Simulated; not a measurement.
# How long does CCSD(T) take for Li3Te?

Li3Te has 4 atoms, and is taken here with a charge of +1 and with spin multiplicity 3, which need not be its ground state. A run at the CCSD(T)/def2-TZVPP level (107 basis functions) took 13 s, on 4 threads of an Arm Neoverse V2, building on an earlier run. Every run below took under a minute.

Neighbour distances: Li–Te 2.63 to 2.84 Å, Li–Li 2.93 Å. Single points, computed with an electronic-structure code. Settings: unrestricted; core potential; started from an earlier run. Hardware for each run: 4 threads of an Arm Neoverse V2.

| Method | Basis | Energy (hartree) | Correlation energy (hartree) | Wall time | Notes |
| --- | --- | --- | --- | --- | --- |
| LDA | def2-TZVP (92 functions) | −289.61776 | – | 0.45 s | no search from other starts |
| PBE-D4 | def2-TZVP (92 functions) | −290.34846 | – | 1.0 s | no search from other starts |
| r²SCAN-D4 | def2-TZVP (92 functions) | −290.51953 | – | 2.1 s | no search from other starts |
| CAM-B3LYP-D4 | def2-TZVP (92 functions) | −290.38349 | – | 2.0 s | no search from other starts |
| LC-ωPBE | def2-TZVP (92 functions) | −290.41730 | – | 1.9 s | no search from other starts |
| PBE0-D4 | def2-TZVP (92 functions) | −290.38356 | – | 2.3 s |  |
| B2PLYP | def2-TZVP (92 functions) | −290.23141 | – | 1.6 s | 4 frozen orbitals; no search from other starts |
| MP2 | def2-TZVP (92 functions) | −289.78894 | −0.53520 | 0.50 s | 4 frozen orbitals; no search from other starts |
| RPA@PBE | def2-TZVP (92 functions) | −290.01449 | −0.78258 | 1.5 s | 4 frozen orbitals; no search from other starts |
| CCSD(T) | def2-TZVPP (107 functions) | −289.80044 | −0.54422 | 13 s | 4 frozen orbitals; no search from other starts |

No ratio to PBE-D4/def2-TZVP is drawn for the higher levels, because of different settings or a start from an earlier run.

The CCSD(T)/def2-TZVPP run was launched with `dft run in.yaml --threads 4 --pin off --events-out ev --progress --plain --max-ram 3916MiB`.

Each time is the wall time of a single run on a host shared with other jobs, which makes it rough. The times of the program are those of a development build of December 2026. Unless noted, its times include a search for a lower state from other starts. The results hold for the settings shown, and need not be converged.
